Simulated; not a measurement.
# What r²SCAN and CCSD(T) cost for C2H7CuOS

C2H7CuOS has 12 atoms, and is taken here as neutral and with spin multiplicity 3, which need not be its ground state. A run at the CCSD(T)/def2-SVP level (126 basis functions) needed 3.5 min, on 2 threads of an Arm Neoverse V2. Every run below took under five minutes.

Neighbour distances include: Cu–O 1.83 Å, Cu–C 2.14 Å, C–S 1.72 to 1.80 Å, Cu–H 1.53 Å. Single points, run with an electronic-structure code. Settings: unrestricted. Each run used 2 threads of an Arm Neoverse V2.

| Method | Basis | Energy (hartree) | Correlation energy (hartree) | Wall time | Notes |
| --- | --- | --- | --- | --- | --- |
| MP2 | def2-TZVPP (297 functions) | −2192.69394 | −1.54765 | 93 s | 13 frozen orbitals |
| CCSD(T) | def2-SVP (126 functions) | −2191.61316 | −1.03497 | 3.5 min | 13 frozen orbitals |

No ratio is drawn from the two times, since the runs differ in settings.

Another geometry was used too. Neighbour distances include: Cu–O 1.81 Å, Cu–C 2.25 Å, C–S 1.75 to 1.81 Å, Cu–H 1.48 Å. Single point, computed with an electronic-structure code. Settings: def2-SVP (126 functions); unrestricted; no search from other starts. r²SCAN-D4 took 6.0 s on 2 threads of an Arm Neoverse V2. Result: energy −2193.66391 hartree.

The CCSD(T)/def2-SVP run was launched with `dft run input.yaml --threads 2 --pin off --max-ram 6090MiB --events-out events.jsonl --progress --plain --runs-dir runs`.

Each time is the wall time of a single run on a host shared with other jobs, which makes it rough. The times of the program are those of a development build of December 2026. Unless noted, its times include a search for a lower state from other starts. The results hold for the settings shown, and need not be converged.
